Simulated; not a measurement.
# C4H10S2: results and run times by method

C4H10S2 (SMILES CSCCCS) has 16 atoms, and is taken here as neutral and with spin multiplicity 1. A run at the CCSD(T)/def2-SVP level (142 basis functions) needed 23 s, on 4 threads of an Arm Neoverse V1. Every run below took under a minute.

Neighbour distances: C–S 1.82 to 1.84 Å, C–C 1.53 Å, S–H 1.35 Å, C–H 1.10 Å. Single points, run with an electronic-structure code. Each run used 4 threads of an Arm Neoverse V1.
- MP2 (def2-TZVPP, 348 functions; 14 frozen orbitals): 9.0 s; energy −953.49157 hartree, correlation energy −1.05907 hartree
- CCSD(T) (def2-SVP, 142 functions; 14 frozen orbitals): 23 s; energy −952.93522 hartree, correlation energy −0.95352 hartree

No cost ratio is given, since the runs differ in settings.

Another geometry was used too. Neighbour distances: C–S 1.81 to 1.83 Å, C–C 1.52 Å, S–H 1.33 Å, C–H 1.08 to 1.09 Å. Single point, run with an electronic-structure code. Settings: def2-SVP (142 functions); no search from other starts. r²SCAN-D4 took 2.0 s on 4 threads of an Arm Neoverse V1. Result: energy −954.30401 hartree.

The CCSD(T)/def2-SVP run was launched with `dft run input.yaml --threads 4 --pin off --max-ram 8700MiB --events-out events.jsonl --progress --plain --runs-dir runs`.

Times are wall-clock times, each measured once on a shared host, where other jobs can slow it. The program was a development build of December 2026, and later builds may differ in speed. Unless noted, its times include a search for a lower state from other starts. Results belong to these settings; their convergence is not shown here.
